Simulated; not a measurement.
# SiC: results and run times by method

The system is a periodic cell of composition SiC. A run at the HSE06 level (64 atoms, 1×1×1 shifted k mesh) needed 15 s, on one NVIDIA GB300 GPU and 8 threads of an Arm Neoverse V2.

Cell: 64 atoms, space group P1, edges of 9.027 Å, angles of 90°, 11.49 Å³ per atom. Single points with forces, populations and analysis of states, computed with an electronic-structure code. Settings: plane waves to 420 eV with PAW; a 1×1×1 shifted k mesh; no spin polarisation; symmetry off. Each one ran with one NVIDIA GB300 GPU and 8 threads of an Arm Neoverse V2.

| Method | Gap (eV) | Largest force (eV/Å) | Wall time | Notes |
| --- | --- | --- | --- | --- |
| PBEsol | 1.96 | 6.323 | 2.6 s | also stress |
| HSE06 | – | 6.586 | 15 s |  |

No cost ratio is given, since the runs differ in settings. At one k point in this cell, the results of HSE06 may be off. The forces show that the atoms are well away from equilibrium.

Times are wall-clock times, each measured once on a shared host, where other jobs can slow it. Other jobs may have used the GPU too. The program was a development build of December 2026, and later builds may differ in speed. Gaps are read on the k mesh, which can miss the band edges. Results belong to these settings; their convergence is not shown here.
